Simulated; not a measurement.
# Cd15PS16 at 3 levels of theory: results, times and hardware

The system is a supercell of composition Cd15PS16 with a charge of +2 per cell. A run at the HSE06 level (32 atoms, 1×1×1 shifted k mesh) needed 68 s, on one NVIDIA H100 GPU and 2 threads of an AMD EPYC 7R13 (Zen 3), building on an earlier run.

Cell: 32 atoms, edges of 8.328, 8.328 and 13.535 Å, angles of 90°, 90° and 120°, 25.40 Å³ per atom. Single points with forces, computed with an electronic-structure code. Settings: a 1×1×1 shifted k mesh; spin-polarised; total moment held. Each run used one NVIDIA H100 GPU and 2 threads of an AMD EPYC 7R13 (Zen 3).
- PBE (plane waves to 550 eV with PAW (an earlier set)): 15 s; gap 0.45 eV, largest force 0.031 eV/Å, net moment 1.00 μB
- r²SCAN (plane waves to 500 eV with PAW (an earlier set)): 23 s; gap 0.80 eV, largest force 0.223 eV/Å, net moment 1.00 μB
- HSE06 (plane waves to 420 eV with PAW (an earlier set); started from an earlier run; also populations, field gradients and analysis of states): 68 s; largest force 0.343 eV/Å

No ratio to PBE is drawn for r²SCAN or HSE06, since the runs differ in settings. At one k point in this cell, the results of HSE06 may be off.

Each time is the wall time of a single run on a host shared with other jobs, which makes it rough. Other jobs may have used the GPU too. The times of the program are those of a development build of December 2026. With spin, its times can include a search for a lower state. Gaps lie between the cell's highest filled and lowest empty level on the k mesh. The 1×1×1 mesh is coarse, and a denser one would cost more. Results belong to these settings; their convergence is not shown here.
